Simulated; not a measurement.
SnSiH4O at 8 levels of theory: results, times and hardware

SnSiH4O has 7 atoms, and is taken here as neutral and with spin multiplicity 1. A run at the MP2/def2-TZVP level (142 basis functions) needed 4.2 s, on 1 thread of an Arm Neoverse V1. Every run below took under a minute.

Neighbour distances: Sn–O 2.29 Å, Si–O 1.55 Å, Sn–H 1.79 Å, Si–H 1.48 Å. Single points, run with an electronic-structure code. Settings: def2-TZVP (142 functions); core potential. Each one ran with 1 thread of an Arm Neoverse V1.

Method   Energy (hartree)  Correlation energy (hartree)  Wall time  Notes
PBE      −581.19469        –                             3.6 s
SVWN5    −579.37925        –                             2.2 s
r²SCAN   −581.44466        –                             7.5 s
HF       −579.48411        –                             1.5 s
B3LYP    −581.53473        –                             4.2 s
PBE0-D4  −581.22794        –                             4.2 s
ωB97M-V  −581.32767        –                             17 s
MP2      −580.15049        −0.66637                      4.2 s      10 frozen orbitals

At the same numerical settings on the same kind of machine, ωB97M-V took about 11 times as long as HF. No ratio to HF is drawn for MP2, because of searches for a lower state.

The MP2 run was launched with:
    dft run job.yaml --threads 1 --pin off --max-ram 3480MiB --events-out events.jsonl --progress --plain --runs-dir runs

Times are wall-clock times, each measured once on a shared host, where other jobs can slow it. The times of the program are those of a development build of December 2026. Unless noted, its times include a search for a lower state from other starts. Results belong to these settings; their convergence is not shown here.
